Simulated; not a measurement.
How long does r²SCAN take for LiCa2Ge3?

The system is a periodic cell of composition LiCa2Ge3. A relaxation of cell and atoms at the r²SCAN level (24 atoms, 3×3×7 k mesh) finished in 97 s, on 6 threads of an AMD EPYC 9R45 (Zen 5).

Starting cell: 24 atoms, space group Pnnm, edges of 10.730, 11.380 and 4.430 Å, angles of 90°, 22.54 Å³ per atom. Relaxation of cell and atoms, run with an electronic-structure code. Settings: plane waves to 500 eV with PAW (an earlier set); a 3×3×7 k mesh; no spin polarisation. r²SCAN took 97 s on 6 threads of an AMD EPYC 9R45 (Zen 5). Result: relaxed volume 22.31 Å³/atom, no gap.

Starting cell: 24 atoms, space group Pnnm, edges of 10.710, 11.357 and 4.411 Å, angles of 90°, 22.36 Å³ per atom. Relaxation of cell and atoms, run with an electronic-structure code. Settings: plane waves to 420 eV with PAW; a 4×4×8 k mesh; no spin polarisation. PBE took 22 min on 1 thread of an Arm Neoverse V2. Result: relaxed volume 22.69 Å³/atom, no gap.

The r²SCAN run was launched with:
    dft run input.yaml --threads 6 --pin off --max-ram 14336MiB --backend cpu --events-out ev --progress --plain --runs-dir out

Each time is the wall time of a single run on a shared host, where other jobs can slow it. The program was a development build of December 2026, and later builds may differ in speed. Results belong to these settings; their convergence is not shown here.
